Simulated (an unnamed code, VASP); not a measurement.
# The cost of calculations on RuSi

The system is a crystal of composition RuSi. A relaxation of cell and atoms at the r²SCAN+rVV10 level (4 atoms, 6×6×6 k mesh) finished in 20 s in the unnamed code, on 2 threads of an AMD EPYC 7R43 (Zen 3).

Starting cell: 4 atoms, space group P6_3/mmc, edges of 4.026, 4.026 and 4.727 Å, angles of 90°, 90° and 120°, 16.59 Å³ per atom. Relaxation of cell and atoms, computed with the unnamed code. Settings: plane waves to 500 eV with PAW; a 6×6×6 k mesh; no spin polarisation. r²SCAN+rVV10 took 20 s on 2 threads of an AMD EPYC 7R43 (Zen 3). Result: relaxed volume 16.61 Å³/atom, no gap.

Another cell: 4 atoms, space group P6_3/mmc, edges of 4.067, 4.067 and 4.772 Å, angles of 90°, 90° and 120°, 17.08 Å³ per atom. Single point with forces and stress, computed with VASP 6.6.1. Settings: plane waves to 500 eV with PAW (Ru_pv, Si); a 10×10×5 k mesh; no spin polarisation; PBE. Result: no gap, pressure 0.1 GPa.

The r²SCAN+rVV10 run was launched with `dft run input.yaml --threads 2 --pin off --max-ram 2211MiB --backend cpu --events-out ev --progress --plain --runs-dir out`.

Times are wall-clock times, each measured once on a shared host, where other jobs can slow it. The unnamed code was a development build of December 2026, and later builds may differ in speed. Results belong to these settings; their convergence is not shown here.
